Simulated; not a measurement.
What PBEsol and r²SCAN cost for Hf2Sn

The system is a crystal of composition Hf2Sn. A relaxation of cell and atoms at the r²SCAN level (6 atoms, 6×6×6 k mesh) took 68 s, on 2 threads of a virtual AMD Turin (Zen 5). Every run below took under five minutes.

Starting cell: 6 atoms, space group I4/mcm, edges of 5.530 Å, angles of 103.7°, 103.7° and 121.8°, 20.94 Å³ per atom. Relaxation of cell and atoms, computed with an electronic-structure code. Settings: plane waves to 500 eV with PAW; a 6×6×6 k mesh; no spin polarisation. r²SCAN took 68 s on 2 threads of a virtual AMD Turin (Zen 5). Result: relaxed volume 22.08 Å³/atom, no gap.

Starting cell: 6 atoms, space group I4/mcm, edges of 5.493 Å, angles of 103.8°, 103.8° and 121.6°, 20.53 Å³ per atom. Relaxation of cell and atoms, computed with an electronic-structure code. Settings: plane waves to 420 eV with PAW; a 6×6×6 k mesh; no spin polarisation. PBEsol took 25 s on 2 threads of an Intel Xeon 6975P-C (Granite Rapids). Result: relaxed volume 21.58 Å³/atom, no gap.

The r²SCAN run was launched with:
    dft run input.yaml --threads 2 --pin off --max-ram 5120MiB --backend cpu --events-out ev --progress --plain --runs-dir out

Each time is the wall time of a single run on a shared host, where other jobs can slow it. The times of the program are those of a development build of December 2026. Results belong to these settings; their convergence is not shown here.
